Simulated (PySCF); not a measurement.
# What M06-2X and PBE0 cost for C4H7NO

C4H7NO (SMILES OC=NC1CC1) has 13 atoms, and is taken here as neutral and with spin multiplicity 1. An NMR calculation at the PBE0/pcSseg-1 level (137 basis functions) took 16 s in PySCF, on 1 thread of an Arm Neoverse N1.

Neighbour distances include: C–O 1.33 Å, C–N 1.26 to 1.41 Å, C–C 1.49 to 1.50 Å, O–H 0.97 Å. NMR calculation, run with PySCF 2.14.0 (with in-house routines). Settings: pcSseg-1 (137 functions); density fitting. PBE0 took 16 s on 1 thread of an Arm Neoverse N1. Result: mean C shielding 134.1 ppm, mean H shielding 29.10 ppm, HOMO–LUMO gap 7.56 eV.

The geometry is the same as above. Single point, computed with PySCF 2.14.0 (with in-house routines). Settings: def2-TZVP (228 functions); density fitting. M06-2X took 37 s on 1 thread of an Arm Neoverse N1. Result: energy −286.56128 hartree, HOMO–LUMO gap 9.67 eV, dipole 0.71 D.

Times are wall-clock times, each measured once on a shared host, where other jobs can slow it. The results hold for the settings shown, and need not be converged.
